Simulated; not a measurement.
# NbSCl3: results and run times by method

NbSCl3 has 5 atoms, and is taken here as neutral and with spin multiplicity 3, which need not be its ground state. A run at the CCSD(T)/def2-SVP level (103 basis functions) finished in 59 s, on 2 threads of an Arm Neoverse V2.

Neighbour distances: Nb–Cl 2.28 Å, Nb–S 2.14 Å. Single points, run with an electronic-structure code. Settings: def2-TZVP (188 functions); unrestricted; no search from other starts; core potential. Each one ran with 2 threads of an Arm Neoverse V2.
- PBE-D4 (started from an earlier run): 36 s; energy −1835.29525 hartree
- r²SCAN-D4 (started from an earlier run): 44 s; energy −1835.91404 hartree
- PBE0-D4: 38 s; energy −1835.39244 hartree

No ratio to PBE-D4 is drawn for r²SCAN-D4 or PBE0-D4, because of different settings or a start from an earlier run.

Another geometry was used too. Neighbour distances: Nb–Cl 2.28 to 2.30 Å, Nb–S 2.33 Å. Single points, computed with an electronic-structure code. Settings: unrestricted; core potential. Each run used 2 threads of an Arm Neoverse V2.
- MP2 (def2-TZVPP, 224 functions; 20 frozen orbitals): 77 s; energy −1833.79273 hartree, correlation energy −1.13469 hartree
- CCSD(T) (def2-SVP, 103 functions; 20 frozen orbitals): 59 s; energy −1832.88503 hartree, correlation energy −0.85709 hartree

No cost ratio is given, since the runs differ in settings.

The CCSD(T)/def2-SVP run was launched with `dft run input.yaml --threads 2 --pin off --max-ram 5220MiB --events-out events.jsonl --progress --plain --runs-dir runs`.

Each time is the wall time of a single run on a shared host, where other jobs can slow it. The program was a development build of December 2026, and later builds may differ in speed. Unless noted, its times include a search for a lower state from other starts. The results hold for the settings shown, and need not be converged.
